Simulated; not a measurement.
# Zr3N3 at 3 levels of theory: results, times and hardware

Zr3N3 has 6 atoms, and is taken here with a charge of +1 and with spin multiplicity 3, which need not be its ground state. A run at the PBE0-D4/def2-TZVP level (213 basis functions) took 18 s, on 4 threads of an Arm Neoverse V2. Every run below took under a minute.

Neighbour distances: Zr–Zr 2.91 to 2.97 Å, Zr–N 1.88 to 2.07 Å. Single points, computed with an electronic-structure code. Settings: def2-TZVP (213 functions); unrestricted; no search from other starts; core potential. Each one ran with 4 threads of an Arm Neoverse V2.

| Method | Energy (hartree) | Wall time | Notes |
| --- | --- | --- | --- |
| PBE-D4 | −305.28136 | 8.0 s | started from an earlier run |
| r²SCAN-D4 | −305.38402 | 18 s | started from an earlier run |
| PBE0-D4 | −305.16534 | 18 s |  |

No ratio to PBE-D4 is drawn for r²SCAN-D4 or PBE0-D4, because of different settings or a start from an earlier run.

The PBE0-D4 run was launched with `dft run in.yaml --threads 4 --pin off --events-out ev --progress --plain --max-ram 4787MiB`.

Each time is the wall time of a single run on a host shared with other jobs, which makes it rough. The program was a development build of December 2026, and later builds may differ in speed. The results hold for the settings shown, and need not be converged.
